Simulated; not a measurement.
# How long does r²SCAN take for C4H2F2N2?

C4H2F2N2 (SMILES Fc1ccnnc1F) has 10 atoms, and is taken here as neutral and with spin multiplicity 1. A run at the r²SCAN-D4/def2-SVP level (122 basis functions) took 3.6 s, on 2 threads of an Intel Xeon at 2.7 GHz. Every run below took under ten seconds.

Neighbour distances include: C–F 1.33 Å, N–N 1.30 Å, C–N 1.31 to 1.32 Å, C–C 1.38 to 1.40 Å. Single points, run with an electronic-structure code. Each one ran with 2 threads of an Intel Xeon at 2.7 GHz.
- r²SCAN-D4 (def2-SVP, 122 functions; no search from other starts): 3.6 s; energy −462.18197 hartree
- HF (STO-3G, 42 functions): 0.51 s; energy −454.26782 hartree

No cost ratio is given, since the runs differ in settings.

The r²SCAN-D4/def2-SVP run was launched with `dft run input.yaml --threads 2 --pin off --max-ram 4350MiB --events-out events.jsonl --progress --plain --runs-dir runs`.

Each time is the wall time of a single run on a host shared with other jobs, which makes it rough. The times of the program are those of a development build of December 2026. Unless noted, its times include a search for a lower state from other starts. The results hold for the settings shown, and need not be converged.
